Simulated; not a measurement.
The cost of calculations on Ga6N7H24

Ga6N7H24 has 37 atoms, and is taken here with a charge of +1 and with spin multiplicity 3, which need not be its ground state. A run at the PBE0-D4/def2-TZVP level (649 basis functions) finished in 13 s, on one NVIDIA H100 GPU and 2 threads of an AMD EPYC 7R13 (Zen 3). Every run below took under a minute.

Neighbour distances: Ga–N 1.98 to 2.09 Å, Ga–H 1.56 to 1.58 Å, N–H 1.03 to 1.04 Å. Single points, computed with an electronic-structure code. Settings: def2-TZVP (649 functions); unrestricted; no search from other starts; density fitting. Each one ran with one NVIDIA H100 GPU and 2 threads of an AMD EPYC 7R13 (Zen 3).

Method   Energy (hartree)  Wall time  Notes
PBE-D4   −11944.69974      7.0 s      started from an earlier run
PBE0-D4  −11944.93940      13 s

No cost ratio is given, since the runs differ in settings.

The PBE0-D4 run was launched with:
    dft run in.yaml --threads 2 --pin off --events-out ev --progress --plain --max-ram 20480MiB --backend cuda --devices 0, --max-vram 18GiB

Times are wall-clock times, each measured once on a host shared with other jobs, which makes it rough. Other jobs may have used the GPU too. The program was a development build of December 2026, and later builds may differ in speed. Results belong to these settings; their convergence is not shown here.
